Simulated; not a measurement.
# How long does CCSD(T) take for Pb3O2?

Pb3O2 has 5 atoms, and is taken here as neutral and with spin multiplicity 3, which need not be its ground state. A run at the CCSD(T)/def2-SVP level (106 basis functions) took 24 s, on 4 threads of an Arm Neoverse V1, building on an earlier run.

Neighbour distances: Pb–Pb 3.21 Å, Pb–O 2.30 Å. Single points, computed with an electronic-structure code. Settings: unrestricted; no search from other starts; core potential; started from an earlier run. Each one ran with 4 threads of an Arm Neoverse V1.

| Method | Basis | Energy (hartree) | Correlation energy (hartree) | Wall time | Notes |
| --- | --- | --- | --- | --- | --- |
| PBE-D4 | def2-TZVP (212 functions) | −729.20466 | – | 5.5 s |  |
| r²SCAN-D4 | def2-TZVP (212 functions) | −729.44887 | – | 14 s |  |
| B3LYP-D4 | def2-TZVP (212 functions) | −729.44820 | – | 11 s |  |
| PBE0-D4 | def2-TZVP (212 functions) | −729.07586 | – | 11 s |  |
| r²SCAN0-D4 | def2-TZVP (212 functions) | −729.22449 | – | 19 s |  |
| MP2 | def2-TZVP (212 functions) | −727.04681 | −1.70317 | 11 s | 14 frozen orbitals |
| CCSD(T) | def2-SVP (106 functions) | −725.84653 | −0.71105 | 24 s | 14 frozen orbitals |

No ratio to PBE-D4/def2-TZVP is drawn for the higher levels, because of different settings or a start from an earlier run.

The CCSD(T)/def2-SVP run was launched with `dft run in.yaml --threads 4 --pin off --events-out ev --progress --plain --max-ram 4787MiB`.

Each time is the wall time of a single run on a host shared with other jobs, which makes it rough. The program was a development build of December 2026, and later builds may differ in speed. Results belong to these settings; their convergence is not shown here.
